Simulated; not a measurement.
# The cost of calculations on CH6BClO2

CH6BClO2 has 11 atoms, and is taken here as neutral and with spin multiplicity 1. A run at the CCSD(T)/def2-TZVPP level (250 basis functions) took 1.7 min, on 8 threads of an Arm Neoverse V1. Every run below took under five minutes.

Neighbour distances: B–Cl 1.77 Å, B–O 1.35 to 1.36 Å, O–H 0.96 Å, C–H 1.09 Å. No bond of normal length joins BH2O2Cl and CH4, which come within 2.97 Å. The geometry need not be a minimum. Single points, run with an electronic-structure code. Hardware for each run: 8 threads of an Arm Neoverse V1.

| Method | Basis | Energy (hartree) | Correlation energy (hartree) | HOMO–LUMO gap (eV) | Wall time | Notes |
| --- | --- | --- | --- | --- | --- | --- |
| BLYP-D4 | def2-TZVPP (250 functions) | −677.42639 | – | – | 1.3 s |  |
| PBE-D4 | def2-TZVPP (250 functions) | −677.03461 | – | – | 1.1 s |  |
| B97M-V | def2-TZVPP (250 functions) | −677.33011 | – | – | 4.8 s |  |
| r²SCAN-D4 | def2-TZVPP (250 functions) | −677.33644 | – | – | 2.4 s |  |
| HF | STO-3G (35 functions) | −667.67624 | – | – | 0.10 s |  |
| B3LYP-D4 | def2-TZVPP (250 functions) | −677.51889 | – | – | 1.6 s |  |
| PBE0-D4 | def2-TZVPP (250 functions) | −677.08676 | – | 9.62 | 1.7 s |  |
| ωB97M-V | def2-TZVPP (250 functions) | −677.37285 | – | – | 4.5 s |  |
| PBE-QIDH | def2-TZVPP (250 functions) | −676.97326 | – | – | 3.0 s | 9 frozen orbitals |
| MP2 | def2-QZVPP (478 functions) | −676.60668 | −1.03993 | – | 12 s | 9 frozen orbitals |
| RPA@PBE | def2-TZVPP (250 functions) | −677.03575 | −1.54519 | – | 3.2 s | 9 frozen orbitals |
| CCSD(T) | def2-TZVPP (250 functions) | −676.58382 | −1.04029 | – | 1.7 min | 9 frozen orbitals |

With matching settings and hardware, PBE-QIDH/def2-TZVPP took about 2.7 times as long as PBE-D4/def2-TZVPP, RPA@PBE/def2-TZVPP about 2.9 times and CCSD(T)/def2-TZVPP about 91 times. No ratio to PBE-D4/def2-TZVPP is drawn for MP2/def2-QZVPP, since the runs differ in settings.

The CCSD(T)/def2-TZVPP run was launched with `dft run in.yaml --threads 8 --pin off --events-out ev --progress --plain --max-ram 19148MiB`.

Each time is the wall time of a single run on a shared host, where other jobs can slow it. The times of the program are those of a development build of December 2026. Unless noted, its times include a search for a lower state from other starts. Results belong to these settings; their convergence is not shown here.
